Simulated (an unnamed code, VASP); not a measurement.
# Timings for Ag2PHO4: PBE and r²SCAN

The system is a periodic cell of composition Ag2PHO4. A run at the r²SCAN level (24 atoms, 5×5×3 k mesh) finished in 2.5 min in the unnamed code, on 1 thread of an Arm Neoverse V2.

Cell: 24 atoms, space group P3_112, edges of 6.283, 6.283 and 9.090 Å, angles of 90°, 90° and 120°, 12.95 Å³ per atom. Single points with forces, stress, populations, fields on a grid and field gradients, computed with the unnamed code. Settings: a 5×5×3 k mesh; no spin polarisation. Hardware for each run: 1 thread of an Arm Neoverse V2.
- PBE (plane waves to 420 eV with PAW): 83 s; gap 1.32 eV, pressure 0.3 GPa, largest force 0.249 eV/Å
- r²SCAN (plane waves to 500 eV with PAW): 2.5 min; gap 1.71 eV, pressure −4.4 GPa, largest force 0.365 eV/Å

No cost ratio is given, since the runs differ in settings.

The cell is the same as above. Single point with forces, stress and field gradients, run with VASP 6.6.1. Settings: plane waves to 520 eV with PAW (Ag, H, O, P); a 5×5×3 k mesh; no spin polarisation. r²SCAN result: gap 1.68 eV, pressure −4.8 GPa, largest force 0.460 eV/Å.

The r²SCAN (unnamed code) run was launched with `dft run input.yaml --threads 1 --pin off --max-ram 2560MiB --backend cpu --events-out ev --progress --plain --runs-dir out`.

Times are wall-clock times, each measured once on a shared host, where other jobs can slow it. The unnamed code was a development build of December 2026, and later builds may differ in speed. Gaps are read on the k mesh, which can miss the band edges. Results belong to these settings; their convergence is not shown here.
